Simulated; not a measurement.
BGeNHCl2 at 2 levels of theory: results, times and hardware

BGeNHCl2 (SMILES ClB[N]=[Ge][Cl]) has 6 atoms, and is taken here as neutral and with spin multiplicity 2. A run at the r²SCAN-D4/def2-SVP level (101 basis functions) took 3.6 s, on 2 threads of an Intel Xeon Platinum 8259CL (Cascade Lake). Every run below took under ten seconds.

Neighbour distances include: Ge–Cl 2.16 Å, Ge–N 1.76 Å, B–Cl 1.73 Å, B–N 1.35 Å. Single points, run with an electronic-structure code. Settings: unrestricted. Each one ran with 2 threads of an Intel Xeon Platinum 8259CL (Cascade Lake).

Method     Basis                     Energy (hartree)  Wall time  Notes
r²SCAN-D4  def2-SVP (101 functions)  −3076.95896       3.6 s      no search from other starts
HF         STO-3G (47 functions)     −3039.72989       1.6 s

No ratio is drawn from the two times, since the runs differ in settings.

The r²SCAN-D4/def2-SVP run was launched with:
    dft run input.yaml --threads 2 --pin off --max-ram 4350MiB --events-out events.jsonl --progress --plain --runs-dir runs

Each time is the wall time of a single run on a shared host, where other jobs can slow it. The times of the program are those of a development build of December 2026. Unless noted, its times include a search for a lower state from other starts. The results hold for the settings shown, and need not be converged.
